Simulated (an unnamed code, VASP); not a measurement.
# The cost of calculations on Bi2Sb2Se3

The system is an interface cell of composition Bi2Sb2Se3. A run at the HSE06 level (7 atoms, 6×6×1 k mesh) finished in 3.3 min in the unnamed code, on 2 threads of an Arm Neoverse V2.

Cell: 7 atoms, edges of 4.096, 4.096 and 26.870 Å, angles of 90°, 90° and 120°. Single points with fields on a grid, run with the unnamed code. Each run used 2 threads of an Arm Neoverse V2.
- PBE+SOC (plane waves to 420 eV with fully relativistic PAW; 12×12×1 mesh; noncollinear spin; also forces): 4.6 min; gap 0.04 eV, largest force 0.182 eV/Å
- HSE06 (plane waves to 420 eV with PAW (an earlier set); 6×6×1 mesh; no spin polarisation): 3.3 min; gap 0.61 eV

No ratio is drawn from the two times, since the runs differ in settings.

Another structure of this composition: 7 atoms, edges of 4.101, 4.101 and 26.870 Å, angles of 90°, 90° and 120°. Single points with forces and stress, run with VASP 6.6.1. Settings: a 12×12×1 k mesh; no spin polarisation.
- PBE (plane waves to 400 eV with PAW (Bi_d, Sb, Se); also fields on a grid): gap 0.32 eV, largest force 0.370 eV/Å
- r²SCAN+rVV10 (plane waves to 440 eV with PAW (Bi_d, Sb, Se)): gap 0.49 eV, largest force 0.125 eV/Å

The HSE06 run was launched with `dft run input.yaml --threads 2 --pin off --max-ram 5120MiB --backend cpu --events-out ev --progress --plain --runs-dir out`.

Times are wall-clock times, each measured once on a shared host, where other jobs can slow it. The unnamed code was a development build of December 2026, and later builds may differ in speed. With spin, its times can include a search for a lower state. Gaps lie between the cell's highest filled and lowest empty level on the k mesh. Results belong to these settings; their convergence is not shown here.
